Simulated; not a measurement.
# How long does HSE06 take for Ga47GeO72?

The system is a supercell of composition Ga47GeO72 with a charge of +1 per cell. A run at the HSE06 level (120 atoms, 1×1×1 shifted k mesh) took 54 s, on one NVIDIA GB200 GPU and 8 threads of an Arm Neoverse V2. Every run below took under five minutes.

Cell: 120 atoms, edges of 12.277, 9.142 and 11.621 Å, angles of 90°, 103.7° and 90°, 10.56 Å³ per atom. Single points with forces, populations and analysis of states, computed with an electronic-structure code. Settings: a 1×1×1 shifted k mesh; no spin polarisation; symmetry off. Each one ran with one NVIDIA GB200 GPU and 8 threads of an Arm Neoverse V2.

| Method | Basis | Gap (eV) | Largest force (eV/Å) | Wall time |
| --- | --- | --- | --- | --- |
| r²SCAN | PAW, 500 eV | 3.83 | 0.283 | 5.3 s |
| HSE06 | PAW, 420 eV | 4.99 | 0.436 | 54 s |

No cost ratio is given, since the runs differ in settings.

Starting cell: 120 atoms, edges of 12.277, 9.142 and 11.621 Å, angles of 90°, 103.7° and 90°, 10.56 Å³ per atom. Its atoms' positions may differ from those above. Relaxation of the atoms, computed with an electronic-structure code. Further output: populations and analysis of states. Settings: plane waves to 420 eV with PAW; a 1×1×1 shifted k mesh; no spin polarisation; symmetry off. HSE06 took 75 s on one NVIDIA GB200 GPU and 8 threads of an Arm Neoverse V2. Result: gap 4.99 eV.

The HSE06 (single point) run was launched with `dft run in.yaml --threads 8 --pin off --max-ram 118750MiB --runs-dir r --events-out ev --progress --plain --backend cuda --devices 0, --max-vram 170GiB`.

Each time is the wall time of a single run on a shared host, where other jobs can slow it. Other jobs may have used the GPU too. The program was a development build of December 2026, and later builds may differ in speed. Gaps lie between the cell's highest filled and lowest empty level on the k mesh. The results hold for the settings shown, and need not be converged.
